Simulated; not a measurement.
# Timings for B2SiNH5: BLYP, CCSD(T) and more

B2SiNH5 has 9 atoms, and is taken here as neutral and with spin multiplicity 1. A run at the CCSD(T)/def2-TZVPP level (205 basis functions) finished in 44 s, on 2 threads of an Arm Neoverse V2. Every run below took under a minute.

Neighbour distances include: B–Si 1.86 Å, B–N 1.37 Å, B–B 1.55 Å, Si–H 1.49 Å. Single points, computed with an electronic-structure code. Each one ran with 2 threads of an Arm Neoverse V2.

| Method | Basis | Energy (hartree) | Correlation energy (hartree) | HOMO–LUMO gap (eV) | Dipole (D) | Wall time | Notes |
| --- | --- | --- | --- | --- | --- | --- | --- |
| BLYP-D4 | def2-TZVPP (205 functions) | −396.92747 | – | 2.74 | – | 2.0 s |  |
| revPBE-D4 | def2-TZVPP (205 functions) | −396.89244 | – | 2.81 | – | 1.9 s |  |
| B97M-V | def2-TZVPP (205 functions) | −396.90491 | – | 3.08 | – | 8.0 s |  |
| r²SCAN-D4 | def2-TZVPP (205 functions) | −396.86868 | – | 3.09 | 3.75 | 4.2 s | also forces |
| HSE06-D4 | def2-TZVPP (205 functions) | −396.69062 | – | 3.61 | – | 2.6 s |  |
| PBE0-D4 | def2-TZVPP (205 functions) | −396.70413 | – | 4.36 | – | 2.4 s |  |
| r²SCAN0-D4 | def2-TZVPP (205 functions) | −396.85223 | – | 4.55 | – | 4.1 s |  |
| B2PLYP | def2-TZVPP (205 functions) | −396.73799 | – | – | – | 4.8 s | 8 frozen orbitals |
| MP2 | def2-QZVPP (391 functions) | −396.24137 | −0.57169 | – | – | 18 s | 8 frozen orbitals |
| RPA@PBE | def2-TZVPP (205 functions) | −396.54984 | −0.93706 | – | – | 5.5 s | 8 frozen orbitals |
| CCSD(T) | def2-TZVPP (205 functions) | −396.25904 | −0.60282 | – | – | 44 s | 8 frozen orbitals |

With matching settings and hardware, B2PLYP/def2-TZVPP took about 2.3 times as long as BLYP-D4/def2-TZVPP, RPA@PBE/def2-TZVPP about 2.7 times and CCSD(T)/def2-TZVPP about 21 times. No ratio to BLYP-D4/def2-TZVPP is drawn for r²SCAN-D4/def2-TZVPP or MP2/def2-QZVPP, since the runs differ in settings.

The CCSD(T)/def2-TZVPP run was launched with `dft run in.yaml --threads 2 --pin off --events-out ev --progress --plain --max-ram 4352MiB`.

Times are wall-clock times, each measured once on a shared host, where other jobs can slow it. The program was a development build of December 2026, and later builds may differ in speed. Unless noted, its times include a search for a lower state from other starts. Results belong to these settings; their convergence is not shown here.
